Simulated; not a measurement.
# C2H5FGaNO at 2 levels of theory: results, times and hardware

C2H5FGaNO has 11 atoms, and is taken here with a charge of +1 and with spin multiplicity 2. A run at the r²SCANh-D3(BJ)-ATM/def2-mTZVPP level (171 basis functions) needed 6.0 s, on 4 threads of an Intel Xeon at 2.6 GHz. Every run below took under ten seconds.

Neighbour distances include: Ga–C 1.92 Å, C–F 1.33 Å, C–O 1.40 Å, C–N 1.36 Å. Single points, run with an electronic-structure code. Settings: unrestricted. Hardware for each run: 4 threads of an Intel Xeon at 2.6 GHz.

| Method | Basis | Energy (hartree) | Wall time |
| --- | --- | --- | --- |
| PBE | def2-mTZVP (151 functions) | −2233.05164 | 2.3 s |
| r²SCANh-D3(BJ)-ATM | def2-mTZVPP (171 functions) | −2233.49767 | 6.0 s |

No ratio is drawn from the two times, since the runs differ in settings.

The r²SCANh-D3(BJ)-ATM/def2-mTZVPP run was launched with `dft run in.yaml --threads 4 --pin off --events-out ev --progress --plain --max-ram 10444MiB`.

Times are wall-clock times, each measured once on a shared host, where other jobs can slow it. The program was a development build of December 2026, and later builds may differ in speed. Unless noted, its times include a search for a lower state from other starts. The results hold for the settings shown, and need not be converged.
